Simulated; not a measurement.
# Timings for C4H9LiO: LDA, CCSD(T) and more

C4H9LiO (SMILES [Li][O]C(C)(C)C) has 15 atoms, and is taken here as neutral and with spin multiplicity 1. A run at the CCSD(T)/def2-TZVPP level (300 basis functions) finished in 11 min, on 4 threads of an AMD EPYC 7B13 (Zen 3).

Neighbour distances: C–O 1.37 Å, C–C 1.53 Å, Li–O 1.58 Å, C–H 1.09 Å. Single points, run with an electronic-structure code. Each run used 4 threads of an AMD EPYC 7B13 (Zen 3).

| Method | Basis | Energy (hartree) | Correlation energy (hartree) | HOMO–LUMO gap (eV) | Dipole (D) | Wall time | Notes |
| --- | --- | --- | --- | --- | --- | --- | --- |
| LDA | def2-TZVPP (300 functions) | −238.54872 | – | 3.24 | – | 1.6 s |  |
| BLYP-D4 | def2-TZVPP (300 functions) | −240.63462 | – | 2.86 | – | 2.5 s |  |
| B97M-V | def2-TZVPP (300 functions) | −240.72800 | – | 3.40 | – | 8.5 s |  |
| r²SCAN-D4 | def2-TZVPP (300 functions) | −240.58021 | – | 3.76 | 5.56 | 5.5 s | also forces |
| BHLYP-D4 | def2-TZVPP (300 functions) | −240.58980 | – | 6.52 | – | 3.2 s |  |
| HSE06-D4 | def2-TZVPP (300 functions) | −240.41536 | – | 4.15 | – | 3.6 s |  |
| PBE0-D4 | def2-TZVPP (300 functions) | −240.43068 | – | 4.84 | – | 3.3 s |  |
| B2PLYP | def2-TZVPP (300 functions) | −240.51322 | – | – | – | 6.5 s | 5 frozen orbitals |
| MP2 | def2-QZVPP (590 functions) | −240.21815 | −1.05988 | – | – | 32 s | 5 frozen orbitals |
| RPA@PBE | def2-TZVPP (300 functions) | −240.73121 | −1.63962 | – | – | 9.5 s | 5 frozen orbitals |
| CCSD(T) | def2-TZVPP (300 functions) | −240.22613 | −1.08017 | – | – | 11 min | 5 frozen orbitals |

With matching settings and hardware, B2PLYP/def2-TZVPP took about 4.2 times as long as LDA/def2-TZVPP, RPA@PBE/def2-TZVPP about 6.1 times and CCSD(T)/def2-TZVPP about 410 times. No ratio to LDA/def2-TZVPP is drawn for r²SCAN-D4/def2-TZVPP or MP2/def2-QZVPP, since the runs differ in settings.

The CCSD(T)/def2-TZVPP run was launched with `dft run in.yaml --threads 4 --pin off --events-out ev --progress --plain --max-ram 10444MiB`.

Times are wall-clock times, each measured once on a shared host, where other jobs can slow it. The program was a development build of December 2026, and later builds may differ in speed. Unless noted, its times include a search for a lower state from other starts. The results hold for the settings shown, and need not be converged.
